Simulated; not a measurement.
# How long does PBE0 take for Ge3H?

Ge3H has 4 atoms, and is taken here with a charge of −1 and with spin multiplicity 3, which need not be its ground state. A run at the PBE0-D4/def2-TZVPD level (171 basis functions) took 13 s, on 4 threads of an Arm Neoverse V2. Every run below took under a minute.

Neighbour distances: Ge–Ge 2.45 to 2.56 Å, Ge–H 1.75 Å. Single points, computed with an electronic-structure code. Settings: def2-TZVPD (171 functions); unrestricted; no search from other starts. Each one ran with 4 threads of an Arm Neoverse V2.
- PBE-D4 (started from an earlier run): 7.5 s; energy −6230.69292 hartree
- r²SCAN-D4 (started from an earlier run): 10 s; energy −6231.59711 hartree
- PBE0-D4: 13 s; energy −6230.83984 hartree

No ratio to PBE-D4 is drawn for r²SCAN-D4 or PBE0-D4, because of different settings or a start from an earlier run. The highest filled level lies above zero in at least one run, where the extra charge is then held only by the finite basis.

The PBE0-D4 run was launched with `dft run in.yaml --threads 4 --pin off --events-out ev --progress --plain --max-ram 3916MiB`.

Times are wall-clock times, each measured once on a shared host, where other jobs can slow it. The times of the program are those of a development build of December 2026. Results belong to these settings; their convergence is not shown here.
